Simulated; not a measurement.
# C4H5NO2Si: results and run times by method

C4H5NO2Si (SMILES O=Cc1ncoc1[SiH3]) has 13 atoms, and is taken here as neutral and with spin multiplicity 1. A run at the CCSD(T)/def2-SVP level (141 basis functions) took 19 s, on 2 threads of an Intel Xeon 6975P-C (Granite Rapids).

Neighbour distances include: Si–C 1.88 Å, C–O 1.22 to 1.36 Å, C–N 1.29 to 1.38 Å, C–C 1.38 to 1.46 Å. Single points, run with an electronic-structure code. Each run used 2 threads of an Intel Xeon 6975P-C (Granite Rapids).

| Method | Basis | Energy (hartree) | Correlation energy (hartree) | Wall time | Notes |
| --- | --- | --- | --- | --- | --- |
| MP2 | def2-TZVPP (329 functions) | −649.00792 | −1.39900 | 12 s | 12 frozen orbitals |
| CCSD(T) | def2-SVP (141 functions) | −648.31073 | −1.22008 | 19 s | 12 frozen orbitals |

No cost ratio is given, since the runs differ in settings.

Another geometry was used too. Neighbour distances include: Si–C 1.88 Å, C–O 1.21 to 1.35 Å, C–N 1.29 to 1.37 Å, C–C 1.38 to 1.44 Å. Single point, computed with an electronic-structure code. Settings: def2-SVP (141 functions); no search from other starts. r²SCAN-D4 took 1.9 s on 2 threads of an Intel Xeon 6975P-C (Granite Rapids). Result: energy −649.51719 hartree, HOMO–LUMO gap 3.74 eV.

The CCSD(T)/def2-SVP run was launched with `dft run input.yaml --threads 2 --pin off --max-ram 5220MiB --events-out events.jsonl --progress --plain --runs-dir runs`.

Each time is the wall time of a single run on a host shared with other jobs, which makes it rough. The times of the program are those of a development build of December 2026. Unless noted, its times include a search for a lower state from other starts. The results hold for the settings shown, and need not be converged.
